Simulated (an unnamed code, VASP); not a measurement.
# Mo3Se2S4: results and run times by method

The system is a crystal of composition Mo3Se2S4. A relaxation of cell and atoms at the r²SCAN+rVV10 level (9 atoms, 8×8×8 k mesh) needed 2.0 min in the unnamed code, on 4 threads of an Arm Neoverse V2.

Starting cell: 9 atoms, space group I4/mmm, edges of 9.841 Å, angles of 156.7°, 156.7° and 33.2°, 16.60 Å³ per atom. Relaxation of cell and atoms, computed with the unnamed code. Settings: plane waves to 500 eV with PAW; an 8×8×8 k mesh; no spin polarisation. r²SCAN+rVV10 took 2.0 min on 4 threads of an Arm Neoverse V2. Result: relaxed volume 17.06 Å³/atom, no gap.

The cell is the same as at the start above. Single point with forces, stress and fields on a grid, computed with VASP 6.6.1. Settings: plane waves to 500 eV with PAW (Mo_sv, S, Se); a 6×6×6 k mesh; no spin polarisation; PBEsol. Result: no gap, pressure 0.2 GPa, largest force 0.005 eV/Å.

The r²SCAN+rVV10 run was launched with `dft run input.yaml --threads 4 --pin off --max-ram 4608MiB --backend cpu --events-out ev --progress --plain --runs-dir out`.

Each time is the wall time of a single run on a host shared with other jobs, which makes it rough. The unnamed code was a development build of December 2026, and later builds may differ in speed. Results belong to these settings; their convergence is not shown here.
